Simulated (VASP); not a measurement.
# Timings for ThI3: PBE, r²SCAN and more

The system is a crystal of composition ThI3. A run at the r²SCAN level (4 atoms, 6×6×6 k mesh) needed 9.2 min in VASP, with 1 MPI rank on an Intel Xeon Platinum 8488C (Sapphire Rapids).

Cell: 4 atoms, space group Pm-3m, edges of 6.177 Å, angles of 90°, 58.93 Å³ per atom. Single points, computed with VASP 6.6.1. Settings: a 6×6×6 k mesh; no spin polarisation.
- PBE (plane waves to 500 eV with PAW (I, Th); also fields on a grid): 1.8 min with 1 MPI rank on an Intel Xeon; no gap, pressure 0.0 GPa
- RPBE (plane waves to 500 eV with PAW (I, Th); also fields on a grid): 1.7 min with 1 MPI rank on an Intel Xeon; no gap, pressure 0.7 GPa
- r²SCAN (plane waves to 800 eV with PAW (I, Th)): 9.2 min with 1 MPI rank on an Intel Xeon Platinum 8488C (Sapphire Rapids); no gap, pressure −0.1 GPa

No ratio to PBE is drawn for r²SCAN, since the runs differ in hardware and settings. The time of r²SCAN includes a first step with PBE, which took 2.3 min.

Each step of the r²SCAN run was launched with `mpirun -np 1 vasp_std > vasp.out`.

Each time is the wall time of a single run on a shared host, where other jobs can slow it. Results belong to these settings; their convergence is not shown here.
